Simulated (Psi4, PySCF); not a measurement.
# Si2Cl6: results and run times by method

Si2Cl6 has 8 atoms, and is taken here as neutral and with spin multiplicity 1. A run at the CCSD(T)/def2-SVP level (144 basis functions) needed 98 s in PySCF, on 8 threads of an Arm Neoverse V1.

Neighbour distances: Si–Cl 2.03 Å, Si–Si 2.33 Å. Single points, run with PySCF 2.14.0. Settings: density fitting. Each run used 8 threads of an Arm Neoverse V1.

| Method | Basis | Energy (hartree) | Correlation energy (hartree) | HOMO–LUMO gap (eV) | Wall time | Notes |
| --- | --- | --- | --- | --- | --- | --- |
| PBE-D4 | def2-TZVPP (336 functions) | −3339.22307 | – | 5.62 | 16 s |  |
| SVWN5 | def2-TZVPP (336 functions) | −3329.47099 | – | 5.49 | 11 s |  |
| r²SCAN-D4 | def2-TZVPP (336 functions) | −3340.40453 | – | 6.15 | 32 s |  |
| B3LYP-D4 | def2-TZVPP (336 functions) | −3340.76471 | – | 7.36 | 22 s |  |
| PBE0-D4 | def2-TZVPP (336 functions) | −3339.49677 | – | 7.67 | 22 s |  |
| ωB97M-V | def2-TZVPP (336 functions) | −3340.46991 | – | 11.58 | 64 s |  |
| PBE-QIDH | def2-TZVPP (336 functions) | −3338.81442 | – | – | 25 s | 40 frozen orbitals |
| MP2 | def2-TZVPP (336 functions) | −3336.64284 | −1.34958 | – | 12 s | 40 frozen orbitals |
| CCSD(T) | def2-SVP (144 functions) | −3335.19511 | −1.06822 | – | 98 s | 40 frozen orbitals |

On like hardware and at like settings, ωB97M-V/def2-TZVPP took about 3.9 times as long as PBE-D4/def2-TZVPP, PBE-QIDH/def2-TZVPP about 1.5 times and MP2/def2-TZVPP about 0.74 times. A ratio under one can come from fewer iterations or a quieter host. No ratio to PBE-D4/def2-TZVPP is drawn for B3LYP-D4/def2-TZVPP, PBE0-D4/def2-TZVPP or CCSD(T)/def2-SVP, because of different settings or possibly different loads on the hosts.

Neighbour distances: Si–Cl 2.03 Å, Si–Si 2.33 Å. Single points, computed with Psi4 1.11. Settings: def2-TZVP (296 functions); density fitting.

| Method | Energy (hartree) | Correlation energy (hartree) | HOMO–LUMO gap (eV) | Hardware | Notes |
| --- | --- | --- | --- | --- | --- |
| PBE | −3339.20169 | – | 5.62 | 1 thread, Intel Xeon Platinum 8488C (Sapphire Rapids) |  |
| r²SCAN | −3340.39814 | – | 6.15 | 1 thread, Intel Xeon 6975P-C (Granite Rapids) |  |
| HF | −3335.29262 | – | 14.17 | 1 thread, Intel Xeon Platinum 8488C (Sapphire Rapids) |  |
| ωB97M-V | −3340.46957 | – | 11.58 | 1 thread, Intel Xeon 6975P-C (Granite Rapids) |  |
| DSD-PBEP86 | −3338.17880 | – | – | 1 thread, Intel Xeon 6975P-C (Granite Rapids) | 40 frozen orbitals; density fitting for correlation |
| MP2 | −3336.61828 | −1.32566 | – | 1 thread, Intel Xeon Platinum 8488C (Sapphire Rapids) | 40 frozen orbitals; density fitting for correlation |

No ratio to PBE is drawn for the higher levels, since the runs differ in hardware or settings.

The CCSD(T)/def2-SVP run was launched with `python input.py`.

Each time is the wall time of a single run on a host shared with other jobs, which makes it rough. The results hold for the settings shown, and need not be converged.
